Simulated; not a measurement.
# How long does r²SCAN take for ZnBi2O2?

The system is a crystal of composition ZnBi2O2. A run at the r²SCAN level (10 atoms, 6×6×6 k mesh) finished in 65 s, on 1 thread of an Arm Neoverse V2. Every run below took under five minutes.

Cell: 10 atoms, space group I4_1/amd, edges of 6.820 Å, angles of 112.1°, 112.1° and 104.4°, 24.28 Å³ per atom. Single points with forces and stress, computed with an electronic-structure code. Settings: a 6×6×6 k mesh; no spin polarisation. Each one ran with 1 thread of an Arm Neoverse V2.
- PBE (plane waves to 420 eV with PAW; also bands on a path, DOS, Bader charges and populations): 4.7 min; no gap, pressure 0.0 GPa, largest force 0.000 eV/Å
- r²SCAN (plane waves to 500 eV with PAW): 65 s; no gap, pressure −2.2 GPa, largest force 0.176 eV/Å

No ratio is drawn from the two times, since the runs differ in settings.

The r²SCAN run was launched with `dft run input.yaml --threads 1 --pin off --max-ram 2560MiB --backend cpu --events-out ev --progress --plain --runs-dir out`.

Times are wall-clock times, each measured once on a host shared with other jobs, which makes it rough. The times of the program are those of a development build of December 2026. Results belong to these settings; their convergence is not shown here.
